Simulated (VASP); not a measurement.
# Nb2C2 at 2 levels of theory: results, times and hardware

The system is a slab of composition Nb2C2. A run at the r²SCAN level (4 atoms, 6×6×1 k mesh) needed 4.2 min in VASP, with 1 MPI rank on an AMD EPYC 7R43 (Zen 3). Every run below took under five minutes.

Cell: 4 atoms, edges of 3.160, 3.160 and 16.870 Å, angles of 90°, 90° and 60°. Single point with forces, stress and fields on a grid, computed with VASP 6.6.1. Settings: plane waves to 580 eV with PAW (C, Nb_sv); a 6×6×1 k mesh; no spin polarisation. r²SCAN took 4.2 min with 1 MPI rank on an AMD EPYC 7R43 (Zen 3). Result: no gap, largest force 3.278 eV/Å.

The forces show that the atoms are well away from equilibrium. The time of r²SCAN includes a first step with PBE, which took 60 s.

Another structure of this composition: 4 atoms, edges of 3.160, 3.160 and 15.870 Å, angles of 90°, 90° and 60°. Single point with forces, stress and fields on a grid, computed with VASP 6.6.1. Settings: plane waves to 520 eV with PAW (C, Nb_sv); a 6×6×1 k mesh; no spin polarisation. PBE took 56 s with 1 MPI rank on an Intel Xeon Platinum 8259CL (Cascade Lake). Result: no gap, largest force 2.886 eV/Å.

The forces show that the atoms are well away from equilibrium.

Each step of the r²SCAN run was launched with `mpirun -np 1 vasp_std > vasp.out`.

Times are wall-clock times, each measured once on a host shared with other jobs, which makes it rough. The results hold for the settings shown, and need not be converged.
